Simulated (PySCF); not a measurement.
# What PBE and CAM-B3LYP cost for C3H3ErS6

C3H3ErS6 has 13 atoms, and is taken here as neutral and with spin multiplicity 1. A run at the CAM-B3LYP level (198 basis functions) needed 28 s in PySCF, on 4 threads of an Intel Xeon Platinum 8375C (Ice Lake), building on an earlier run.

Neighbour distances: Er–S 2.78 Å, Er–C 3.07 Å, C–S 1.70 Å, C–H 1.10 Å. Single points with forces, run with PySCF 2.14.0. Settings: Er lcecp-1-SVP with ECP57, S def2-SVP, C def2-SVP, H def2-SVP (198 functions); density fitting; 11 f electrons in the core, outside the multiplicity; started from an earlier run. Hardware for each run: 4 threads of an Intel Xeon Platinum 8375C (Ice Lake).

| Method | Energy (hartree) | HOMO–LUMO gap (eV) | Wall time |
| --- | --- | --- | --- |
| PBE | −2541.74267 | 2.75 | 16 s |
| revPBE | −2542.46450 | 2.78 | 16 s |
| CAM-B3LYP | −2542.82830 | 6.84 | 28 s |
| TPSSh | −2543.00875 | 3.67 | 25 s |

No ratio to PBE is drawn for CAM-B3LYP or TPSSh, because of a start from an earlier run.

The CAM-B3LYP run was launched with `OMP_NUM_THREADS=4 python run.py`.

Each time is the wall time of a single run on a shared host, where other jobs can slow it. The results hold for the settings shown, and need not be converged.
